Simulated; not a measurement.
How long does r²SCAN take for InBr3?

The system is a crystal of composition InBr3. A relaxation of cell and atoms at the r²SCAN level (8 atoms, 4×4×4 k mesh) finished in 54 s, on 4 threads of an Arm Neoverse N1.

Starting cell: 8 atoms, space group C2/m, edges of 6.809, 6.809 and 6.908 Å, angles of 99.1°, 99.1° and 120°, 32.89 Å³ per atom. Relaxations of cell and atoms, run with an electronic-structure code. Settings: a 4×4×4 k mesh; no spin polarisation.

Method  Basis        Relaxed volume (Å³/atom)  Gap (eV)  Wall time  Hardware
PBE     PAW, 420 eV  37.45                     2.61      2.0 min    1 thread, Arm Neoverse V1
r²SCAN  PAW, 500 eV  33.01                     3.13      54 s       4 threads, Arm Neoverse N1

No ratio is drawn from the two times, since the runs differ in hardware and settings.

The r²SCAN run was launched with:
    dft run input.yaml --threads 4 --pin off --max-ram 8192MiB --backend cpu --events-out ev --progress --plain --runs-dir out

Each time is the wall time of a single run on a host shared with other jobs, which makes it rough. The program was a development build of December 2026, and later builds may differ in speed. Gaps are read on the k mesh, which can miss the band edges. Results belong to these settings; their convergence is not shown here.
